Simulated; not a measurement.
What PBE and CCSD(T) cost for H3SeO

H3SeO has 5 atoms, and is taken here with a charge of +1 and with spin multiplicity 1. A run at the CCSD(T)/def2-TZVPP level (121 basis functions) finished in 11 s, on 2 threads of an Arm Neoverse V1. Every run below took under a minute.

Neighbour distances: Se–O 1.73 Å, Se–H 1.49 Å, O–H 0.97 Å. Single points, computed with an electronic-structure code. Settings: def2-TZVPP (121 functions). Each one ran with 2 threads of an Arm Neoverse V1.

Method     Energy (hartree)  Correlation energy (hartree)  HOMO–LUMO gap (eV)  Wall time  Notes
PBE-D4     −2477.83681       –                             –                   1.0 s
r²SCAN-D4  −2478.22374       –                             –                   2.3 s
B3LYP-D4   −2478.31350       –                             –                   1.4 s
PBE0-D4    −2477.90913       –                             8.25                1.2 s
ωB97M-V    −2478.10574       –                             –                   4.7 s
CCSD(T)    −2476.71306       −0.55213                      –                   11 s       10 frozen orbitals

With matching settings and hardware, r²SCAN-D4 took about 2.3 times as long as PBE-D4, ωB97M-V about 4.7 times and CCSD(T) about 11 times.

The CCSD(T) run was launched with:
    dft run in.yaml --threads 2 --pin off --events-out ev --progress --plain --max-ram 4352MiB

Each time is the wall time of a single run on a host shared with other jobs, which makes it rough. The times of the program are those of a development build of December 2026. Unless noted, its times include a search for a lower state from other starts. Results belong to these settings; their convergence is not shown here.
